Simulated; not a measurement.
# C2H7Sb: results and run times by method

C2H7Sb (SMILES C[CH-][SbH3+]) has 10 atoms, and is taken here as neutral and with spin multiplicity 1. A run at the r²SCAN-D4/def2-SVP level (89 basis functions) needed 1.6 s, on 2 threads of an Arm Neoverse V2.

Neighbour distances: C–Sb 2.07 Å, C–C 1.52 Å, Sb–H 1.64 to 1.76 Å, C–H 1.09 to 1.10 Å. Single points, run with an electronic-structure code. Each one ran with 2 threads of an Arm Neoverse V2.
- r²SCAN-D4 (def2-SVP, 89 functions; no search from other starts; core potential): 1.6 s; energy −320.50152 hartree
- HF (STO-3G, 44 functions): 0.28 s; energy −6330.06110 hartree

No ratio is drawn from the two times, since the runs differ in settings.

The r²SCAN-D4/def2-SVP run was launched with `dft run input.yaml --threads 2 --pin off --max-ram 4350MiB --events-out events.jsonl --progress --plain --runs-dir runs`.

Times are wall-clock times, each measured once on a host shared with other jobs, which makes it rough. The times of the program are those of a development build of December 2026. Unless noted, its times include a search for a lower state from other starts. Results belong to these settings; their convergence is not shown here.
